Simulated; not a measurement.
# The cost of calculations on C3H8LiSn

C3H8LiSn has 13 atoms, and is taken here with a charge of +1 and with spin multiplicity 1. A run at the r²SCAN-D4/def2-SVP level (117 basis functions) took 4.8 s, on 2 threads of an Arm Neoverse N1. Every run below took under ten seconds.

Neighbour distances include: C–C 1.49 to 1.52 Å, Li–C 2.28 to 2.34 Å, Sn–H 1.90 Å, C–H 1.08 to 1.09 Å. No bond of normal length joins C3H7Li and SnH, which come within 2.20 Å. Single points, computed with an electronic-structure code. Hardware for each run: 2 threads of an Arm Neoverse N1.
- r²SCAN-D4 (def2-SVP, 117 functions; no search from other starts; core potential): 4.8 s; energy −340.58422 hartree
- HF (STO-3G, 55 functions): 0.85 s; energy −6087.27441 hartree

No ratio is drawn from the two times, since the runs differ in settings.

The r²SCAN-D4/def2-SVP run was launched with `dft run input.yaml --threads 2 --pin off --max-ram 4350MiB --events-out events.jsonl --progress --plain --runs-dir runs`.

Times are wall-clock times, each measured once on a shared host, where other jobs can slow it. The program was a development build of December 2026, and later builds may differ in speed. Unless noted, its times include a search for a lower state from other starts. The results hold for the settings shown, and need not be converged.
